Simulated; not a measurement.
# Timings for C6H7OP: r²SCAN and PBE0

C6H7OP (SMILES COc1cccpc1) has 15 atoms, and is taken here as neutral and with spin multiplicity 3, which need not be its ground state. A run at the PBE0/def2-SVPD level (223 basis functions) took 17 s, on 4 threads of an Arm Neoverse V1. Every run below took under a minute.

Neighbour distances: C–P 1.73 to 1.74 Å, C–O 1.36 to 1.41 Å, C–C 1.39 to 1.41 Å, C–H 1.09 to 1.10 Å. Single point, run with an electronic-structure code. Settings: def2-SVPD (223 functions); unrestricted. PBE0 took 17 s on 4 threads of an Arm Neoverse V1. Result: energy −648.49355 hartree.

Another geometry was used too. Neighbour distances: C–P 1.73 Å, C–O 1.36 to 1.41 Å, C–C 1.38 to 1.40 Å, C–H 1.08 to 1.10 Å. Single point, run with an electronic-structure code. Settings: def2-SVP (151 functions); unrestricted; no search from other starts. r²SCAN-D4 took 5.4 s on 4 threads of an Arm Neoverse V1. Result: energy −648.76202 hartree.

The PBE0/def2-SVPD run was launched with `dft run input.yaml --threads 4 --pin off --max-ram 7830MiB --events-out events.jsonl --progress --plain --runs-dir runs`.

Times are wall-clock times, each measured once on a host shared with other jobs, which makes it rough. The program was a development build of December 2026, and later builds may differ in speed. Unless noted, its times include a search for a lower state from other starts. Results belong to these settings; their convergence is not shown here.
